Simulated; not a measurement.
# C2H10GaNSi: results and run times by method

C2H10GaNSi has 15 atoms, and is taken here with a charge of +1 and with spin multiplicity 2. A run at the CCSD(T)/def2-TZVPP level (323 basis functions) finished in 64 s, on one NVIDIA H100 GPU and 2 threads of an AMD EPYC 7R13 (Zen 3).

Neighbour distances include: Ga–N 1.83 Å, Si–N 1.73 Å, Si–C 1.87 Å, Ga–H 1.56 Å. Single points, run with an electronic-structure code. Settings: unrestricted. Each one ran with one NVIDIA H100 GPU and 2 threads of an AMD EPYC 7R13 (Zen 3).

| Method | Basis | Energy (hartree) | Correlation energy (hartree) | Wall time | Notes |
| --- | --- | --- | --- | --- | --- |
| PBE-D4 | def2-TZVPP (323 functions) | −2350.49915 | – | 22 s |  |
| r²SCAN-D4 | def2-TZVPP (323 functions) | −2351.00761 | – | 14 s |  |
| B3LYP-D4 | def2-TZVPP (323 functions) | −2351.21943 | – | 12 s |  |
| PBE0-D4 | def2-TZVPP (323 functions) | −2350.58499 | – | 7.5 s |  |
| ωB97M-V | def2-TZVPP (323 functions) | −2350.90573 | – | 18 s |  |
| B2PLYP | def2-TZVPP (323 functions) | −2350.50175 | – | 17 s | 17 frozen orbitals |
| MP2 | def2-QZVPP (630 functions) | −2349.24058 | −1.16126 | 23 s | 17 frozen orbitals |
| CCSD(T) | def2-TZVPP (323 functions) | −2348.99135 | −0.96923 | 64 s | 17 frozen orbitals |

No ratio to PBE-D4/def2-TZVPP is drawn for the higher levels, because of different settings or searches for a lower state.

The CCSD(T)/def2-TZVPP run was launched with `dft run in.yaml --threads 2 --pin off --events-out ev --progress --plain --max-ram 32768MiB --backend cuda --devices 0, --max-vram 18GiB`.

Times are wall-clock times, each measured once on a host shared with other jobs, which makes it rough. Other jobs may have used the GPU too. The times of the program are those of a development build of December 2026. Unless noted, its times include a search for a lower state from other starts. The results hold for the settings shown, and need not be converged.
